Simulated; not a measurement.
# Na4La at 2 levels of theory: results, times and hardware

The system is a crystal of composition Na4La. A run at the r²SCAN level (5 atoms, 12×12×12 k mesh) needed 2.6 min, on 1 thread of an Intel Xeon Platinum 8375C (Ice Lake). Every run below took under five minutes.

Cell: 5 atoms, space group R-3m, edges of 16.142 Å, angles of 12.9°, 36.34 Å³ per atom. Single points with forces and stress, run with an electronic-structure code. Settings: a 12×12×12 k mesh; no spin polarisation. Hardware for each run: 1 thread of an Intel Xeon Platinum 8375C (Ice Lake).
- PBE (plane waves to 420 eV with PAW; also bands on a path, DOS, Bader charges, populations and fields on a grid): 4.5 min; no gap, pressure 0.0 GPa, largest force 0.008 eV/Å
- r²SCAN (plane waves to 500 eV with PAW): 2.6 min; no gap, pressure 0.1 GPa, largest force 0.039 eV/Å

No ratio is drawn from the two times, since the runs differ in settings.

The r²SCAN run was launched with `dft run input.yaml --threads 1 --pin off --max-ram 2560MiB --backend cpu --events-out ev --progress --plain --runs-dir out`.

Each time is the wall time of a single run on a shared host, where other jobs can slow it. The program was a development build of December 2026, and later builds may differ in speed. Results belong to these settings; their convergence is not shown here.
